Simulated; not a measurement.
# Timings for C4H3F3Se: r²SCAN, CCSD(T) and more

C4H3F3Se (SMILES FC1=CC(F)[Se]C1F) has 11 atoms, and is taken here as neutral and with spin multiplicity 1. A run at the CCSD(T)/def2-SVP level (145 basis functions) needed 56 s, on 4 threads of an Arm Neoverse V1. Every run below took under a minute.

Neighbour distances: C–Se 1.98 to 2.00 Å, C–F 1.34 to 1.38 Å, C–C 1.34 to 1.51 Å, C–H 1.10 to 1.11 Å. Single points, run with an electronic-structure code. Each run used 4 threads of an Arm Neoverse V1.

| Method | Basis | Energy (hartree) | Correlation energy (hartree) | Wall time | Notes |
| --- | --- | --- | --- | --- | --- |
| MP2 | def2-TZVPP (307 functions) | −2853.15858 | −1.64567 | 12 s | 16 frozen orbitals |
| CCSD(T) | def2-SVP (145 functions) | −2852.03630 | −1.37615 | 56 s | 16 frozen orbitals |

No ratio is drawn from the two times, since the runs differ in settings.

Another geometry was used too. Neighbour distances: C–Se 1.98 to 2.00 Å, C–F 1.34 to 1.37 Å, C–C 1.32 to 1.50 Å, C–H 1.08 to 1.10 Å. Single point, computed with an electronic-structure code. Settings: def2-SVP (145 functions); no search from other starts. r²SCAN-D4 took 2.2 s on 4 threads of an Arm Neoverse V1. Result: energy −2854.40649 hartree.

The CCSD(T)/def2-SVP run was launched with `dft run input.yaml --threads 4 --pin off --max-ram 7830MiB --events-out events.jsonl --progress --plain --runs-dir runs`.

Times are wall-clock times, each measured once on a shared host, where other jobs can slow it. The program was a development build of December 2026, and later builds may differ in speed. Unless noted, its times include a search for a lower state from other starts. Results belong to these settings; their convergence is not shown here.
